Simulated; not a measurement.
The cost of calculations on Ge3O6

Ge3O6 has 9 atoms, and is taken here as neutral and with spin multiplicity 1. A run at the MP2/def2-TZVP level (330 basis functions) finished in 19 s, on 4 threads of an Arm Neoverse V2, building on an earlier run. Every run below took under a minute.

Neighbour distances: Ge–O 1.64 to 1.79 Å. Single points, computed with an electronic-structure code. Settings: no search from other starts. Hardware for each run: 4 threads of an Arm Neoverse V2.

Method     Basis                      Energy (hartree)  Correlation energy (hartree)  HOMO–LUMO gap (eV)  Wall time  Notes
PBE-D4     def2-TZVP (330 functions)  −6681.27287       –                             2.65                5.5 s      started from an earlier run
r²SCAN-D4  def2-TZVP (330 functions)  −6682.40596       –                             3.12                12 s       started from an earlier run
HF         6-31G (135 functions)      −6674.10474       –                             12.09               1.9 s
B3LYP-D4   6-31G (135 functions)      −6681.38366       –                             4.27                3.6 s
BHLYP-D4   def2-TZVP (330 functions)  −6682.33985       –                             7.50                16 s       started from an earlier run
PBE0-D4    def2-TZVP (330 functions)  −6681.37152       –                             5.08                19 s       started from an earlier run
MP2        def2-TZVP (330 functions)  −6677.65723       −2.15093                      –                   19 s       33 frozen orbitals; started from an earlier run

On like hardware and at like settings, B3LYP-D4/6-31G took about 1.9 times as long as HF/6-31G. No ratio to HF/6-31G is drawn for BHLYP-D4/def2-TZVP, PBE0-D4/def2-TZVP or MP2/def2-TZVP, since the runs differ in settings.

The MP2/def2-TZVP run was launched with:
    dft run in.yaml --threads 4 --pin off --events-out ev --progress --plain --max-ram 6963MiB

Each time is the wall time of a single run on a host shared with other jobs, which makes it rough. The program was a development build of December 2026, and later builds may differ in speed. Results belong to these settings; their convergence is not shown here.
